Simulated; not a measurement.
# C6H11Si at 2 levels of theory: results, times and hardware

C6H11Si has 18 atoms, and is taken here with a charge of +1 and with spin multiplicity 1. A run at the CCSD(T)/def2-SVP level (157 basis functions) finished in 26 s, on 4 threads of an AMD EPYC 7R43 (Zen 3). Every run below took under a minute.

Neighbour distances: Si–C 1.85 to 2.25 Å, C–C 1.34 to 1.46 Å, C–H 1.09 to 1.10 Å. Single points, run with an electronic-structure code. Each run used 4 threads of an AMD EPYC 7R43 (Zen 3).

| Method | Basis | Energy (hartree) | Correlation energy (hartree) | Wall time | Notes |
| --- | --- | --- | --- | --- | --- |
| MP2 | def2-TZVPP (382 functions) | −523.46153 | −1.09724 | 9.9 s | 11 frozen orbitals |
| CCSD(T) | def2-SVP (157 functions) | −523.01559 | −1.01513 | 26 s | 11 frozen orbitals |

No ratio is drawn from the two times, since the runs differ in settings.

The CCSD(T)/def2-SVP run was launched with `dft run input.yaml --threads 4 --pin off --max-ram 7830MiB --events-out events.jsonl --progress --plain --runs-dir runs`.

Each time is the wall time of a single run on a shared host, where other jobs can slow it. The times of the program are those of a development build of December 2026. Unless noted, its times include a search for a lower state from other starts. The results hold for the settings shown, and need not be converged.
